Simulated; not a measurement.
# C4H3NO2S: results and run times by method

C4H3NO2S (SMILES O=C(O)c1ccsn1) has 11 atoms, and is taken here as neutral and with spin multiplicity 1. A run at the CCSD(T)/def2-SVP level (131 basis functions) needed 22 s, on 4 threads of an Arm Neoverse V1. Every run below took under a minute.

Neighbour distances include: N–S 1.66 Å, C–S 1.73 Å, C–O 1.21 to 1.34 Å, C–N 1.32 Å. Single points, run with an electronic-structure code. Hardware for each run: 4 threads of an Arm Neoverse V1.

| Method | Basis | Energy (hartree) | Correlation energy (hartree) | Wall time | Notes |
| --- | --- | --- | --- | --- | --- |
| MP2 | def2-TZVPP (301 functions) | −756.53206 | −1.45862 | 8.1 s | 12 frozen orbitals |
| CCSD(T) | def2-SVP (131 functions) | −755.75542 | −1.24718 | 22 s | 12 frozen orbitals |

No ratio is drawn from the two times, since the runs differ in settings.

Another geometry was used too. Neighbour distances include: N–S 1.61 Å, C–S 1.72 Å, C–O 1.21 to 1.33 Å, C–N 1.32 Å. Single point, computed with an electronic-structure code. Settings: def2-SVP (131 functions); no search from other starts. r²SCAN-D4 took 1.8 s on 4 threads of an Arm Neoverse V1. Result: energy −757.01875 hartree.

The CCSD(T)/def2-SVP run was launched with `dft run input.yaml --threads 4 --pin off --max-ram 7830MiB --events-out events.jsonl --progress --plain --runs-dir runs`.

Each time is the wall time of a single run on a host shared with other jobs, which makes it rough. The program was a development build of December 2026, and later builds may differ in speed. Unless noted, its times include a search for a lower state from other starts. The results hold for the settings shown, and need not be converged.
